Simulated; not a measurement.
# Tl3Cl3 at 7 levels of theory: results, times and hardware

Tl3Cl3 has 6 atoms, and is taken here with a charge of +1 and with spin multiplicity 2. A run at the CCSD(T)/def2-SVP level (132 basis functions) finished in 2.0 min, on 4 threads of an Arm Neoverse V2, building on an earlier run. Every run below took under five minutes.

Neighbour distances: Tl–Cl 2.85 to 2.99 Å. Single points, run with an electronic-structure code. Settings: unrestricted; no search from other starts; core potential; started from an earlier run. Each run used 4 threads of an Arm Neoverse V2.

| Method | Basis | Energy (hartree) | Correlation energy (hartree) | Wall time | Notes |
| --- | --- | --- | --- | --- | --- |
| PBE-D4 | def2-TZVP (261 functions) | −1897.76274 | – | 9.5 s | also forces |
| r²SCAN-D4 | def2-TZVP (261 functions) | −1898.34830 | – | 22 s |  |
| LC-ωPBE | def2-TZVP (261 functions) | −1897.84587 | – | 15 s |  |
| PBE0-D4 | def2-TZVP (261 functions) | −1897.74502 | – | 31 s |  |
| r²SCANh-D4 | def2-TZVP (261 functions) | −1898.26819 | – | 36 s |  |
| MP2 | def2-TZVP (261 functions) | −1894.73884 | −1.65614 | 24 s | 27 frozen orbitals |
| CCSD(T) | def2-SVP (132 functions) | −1893.29523 | −0.67200 | 2.0 min | 27 frozen orbitals |

No ratio to PBE-D4/def2-TZVP is drawn for the higher levels, since the runs differ in settings.

The CCSD(T)/def2-SVP run was launched with `dft run in.yaml --threads 4 --pin off --events-out ev --progress --plain --max-ram 4787MiB`.

Each time is the wall time of a single run on a shared host, where other jobs can slow it. The times of the program are those of a development build of December 2026. The results hold for the settings shown, and need not be converged.
